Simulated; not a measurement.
# The cost of calculations on Nb3MoTe2

The system is a crystal of composition Nb3MoTe2. A run at the r²SCAN level (6 atoms, 10×10×4 k mesh) finished in 1.8 min, on 1 thread of an Arm Neoverse V2. Every run below took under five minutes.

Cell: 6 atoms, space group P4mm, edges of 3.428, 3.428 and 11.340 Å, angles of 90°, 22.21 Å³ per atom. Single points with forces and stress, run with an electronic-structure code. Settings: a 10×10×4 k mesh; no spin polarisation. Each run used 1 thread of an Arm Neoverse V2.

| Method | Basis | Gap (eV) | Pressure (GPa) | Largest force (eV/Å) | Wall time | Notes |
| --- | --- | --- | --- | --- | --- | --- |
| PBE | PAW, 420 eV | none | 0.0 | 0.010 | 3.6 min | also bands on a path, DOS, Bader charges, populations and fields on a grid |
| r²SCAN | PAW, 500 eV | none | −0.9 | 0.191 | 1.8 min |  |

No cost ratio is given, since the runs differ in settings.

The r²SCAN run was launched with `dft run input.yaml --threads 1 --pin off --max-ram 2560MiB --backend cpu --events-out ev --progress --plain --runs-dir out`.

Each time is the wall time of a single run on a shared host, where other jobs can slow it. The times of the program are those of a development build of December 2026. The results hold for the settings shown, and need not be converged.
